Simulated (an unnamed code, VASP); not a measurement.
# Cu3Cl3: results and run times by method

The system is an interface cell of composition Cu3Cl3. A run at the HSE06 level (6 atoms, 4×4×2 k mesh) finished in 42 s in the unnamed code, on one NVIDIA H100 GPU and 2 threads of an AMD EPYC 7R13 (Zen 3).

Cell: 6 atoms, edges of 3.740, 3.740 and 9.162 Å, angles of 90°, 90° and 120°. Single points with forces, populations and analysis of states, computed with the unnamed code. Settings: a 4×4×2 k mesh; no spin polarisation. Each one ran with one NVIDIA H100 GPU and 2 threads of an AMD EPYC 7R13 (Zen 3).

| Method | Basis | Gap (eV) | Largest force (eV/Å) | Wall time | Notes |
| --- | --- | --- | --- | --- | --- |
| r²SCAN | PAW, 500 eV | 1.05 | 0.009 | 17 s |  |
| HSE06 | PAW, 420 eV | 2.47 | 0.006 | 42 s | also fields on a grid |

No cost ratio is given, since the runs differ in settings.

The cell is the same as above. Single points with forces and stress, run with VASP 6.6.1. Settings: no spin polarisation. Each run used 1 MPI rank on an AMD EPYC 7R13 (Zen 3).

| Method | Basis | k mesh | Gap (eV) |
| --- | --- | --- | --- |
| PBEsol | PAW (Cl, Cu), 520 eV | 6×6×3 | 0.56 |
| r²SCAN | PAW (Cl, Cu), 580 eV | 4×4×2 | 1.04 |

The HSE06 run was launched with `dft run in.yaml --threads 2 --pin off --max-ram 20900MiB --runs-dir r --events-out ev --progress --plain --backend cuda --devices 0, --max-vram 18GiB`.

Times are wall-clock times, each measured once on a host shared with other jobs, which makes it rough. Other jobs may have used the GPU too. The times of the unnamed code are those of a development build of December 2026. Gaps lie between the cell's highest filled and lowest empty level on the k mesh. The results hold for the settings shown, and need not be converged.
